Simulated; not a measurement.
# Timings for MoSi3: PBE, RPA@PBE and more

MoSi3 has 4 atoms, and is taken here with a charge of +1 and with spin multiplicity 2. A run at the RPA@PBE/def2-TZVP level (151 basis functions) needed 5.5 s, on 4 threads of an Arm Neoverse V2, building on an earlier run. Every run below took under a minute.

Neighbour distances: Mo–Si 2.28 to 2.36 Å, Si–Si 2.45 to 2.64 Å. Single points, computed with an electronic-structure code. Settings: def2-TZVP (151 functions); unrestricted; no search from other starts; core potential; started from an earlier run. Hardware for each run: 4 threads of an Arm Neoverse V2.

| Method | Energy (hartree) | Correlation energy (hartree) | Wall time | Notes |
| --- | --- | --- | --- | --- |
| BLYP-D4 | −936.39324 | – | 4.4 s |  |
| PBE-D4 | −935.99803 | – | 3.8 s |  |
| r²SCAN-D4 | −936.33127 | – | 12 s |  |
| r²SCAN0-D4 | −936.24861 | – | 28 s |  |
| ωB97M-V | −936.20839 | – | 52 s |  |
| ωB97X-V | −936.13809 | – | 40 s |  |
| PBE-QIDH | −935.62183 | – | 11 s | 15 frozen orbitals |
| MP2 | −934.65820 | −0.66520 | 3.0 s | 15 frozen orbitals |
| RPA@PBE | −935.03603 | −1.15272 | 5.5 s | 15 frozen orbitals |

No ratio to PBE-D4 is drawn for the higher levels, because of a start from an earlier run. ⟨S²⟩ of the unrestricted determinant reaches 3.19, against 0.75 for a pure spin state.

The RPA@PBE run was launched with `dft run in.yaml --threads 4 --pin off --events-out ev --progress --plain --max-ram 3916MiB`.

Each time is the wall time of a single run on a shared host, where other jobs can slow it. The times of the program are those of a development build of December 2026. The results hold for the settings shown, and need not be converged.
